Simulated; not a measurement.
# CH4GeNZn at 2 levels of theory: results, times and hardware

CH4GeNZn has 8 atoms, and is taken here with a charge of +1 and with spin multiplicity 1. A run at the r²SCAN-D4/def2-SVP level (111 basis functions) finished in 1.2 s, on 2 threads of an Intel Xeon 6975P-C (Granite Rapids).

Neighbour distances include: Ge–N 1.99 Å, Zn–C 2.27 Å, C–N 1.33 Å, Ge–H 1.60 Å. Single points, run with an electronic-structure code. Hardware for each run: 2 threads of an Intel Xeon 6975P-C (Granite Rapids).

| Method | Basis | Energy (hartree) | HOMO–LUMO gap (eV) | Wall time | Notes |
| --- | --- | --- | --- | --- | --- |
| r²SCAN-D4 | def2-SVP (111 functions) | −3950.69771 | 2.28 | 1.2 s | no search from other starts |
| HF | STO-3G (50 functions) | −3902.25649 | – | 0.64 s |  |

No cost ratio is given, since the runs differ in settings.

The r²SCAN-D4/def2-SVP run was launched with `dft run input.yaml --threads 2 --pin off --max-ram 4350MiB --events-out events.jsonl --progress --plain --runs-dir runs`.

Each time is the wall time of a single run on a host shared with other jobs, which makes it rough. The program was a development build of December 2026, and later builds may differ in speed. Unless noted, its times include a search for a lower state from other starts. Results belong to these settings; their convergence is not shown here.
